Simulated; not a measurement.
# What PBE and MP2 cost for C2H2F2OS

C2H2F2OS has 8 atoms, and is taken here as neutral and with spin multiplicity 1. A geometry optimisation at the MP2/def2-SVPD level (152 basis functions) took 7.4 min, on 1 thread of an Arm Neoverse V1. Every run below took under ten minutes.

Neighbour distances at the start: C–S 1.58 Å, C–F 1.37 Å, C–O 1.17 Å, C–H 1.11 Å. No bond of normal length joins CH2F2 and COS, which come within 3.11 Å. Geometry optimisations, computed with an electronic-structure code. Settings: def2-SVPD (152 functions).

| Method | Energy (hartree) | Correlation energy (hartree) | Dipole (D) | Wall time | Hardware |
| --- | --- | --- | --- | --- | --- |
| PBE-D4 | −749.64739 | – | 2.35 | 3.0 min | 1 thread, Intel Xeon at 2.7 GHz |
| PBE0-D4 | −749.66585 | – | 2.35 | 4.3 min | 1 thread, Intel Xeon at 2.7 GHz |
| MP2 | −748.79179 | −0.99705 | – | 7.4 min | 1 thread, Arm Neoverse V1 |

No ratio to PBE-D4 is drawn for PBE0-D4 or MP2, because of different hardware or possibly different numbers of steps.

The MP2 run was launched with `dft run input.yaml --threads 1 --pin off --max-ram 2560MiB --backend cpu --events-out ev --progress --plain --runs-dir out`.

Times are wall-clock times, each measured once on a host shared with other jobs, which makes it rough. The program was a development build of December 2026, and later builds may differ in speed. Unless noted, its times include a search for a lower state from other starts. Results belong to these settings; their convergence is not shown here.
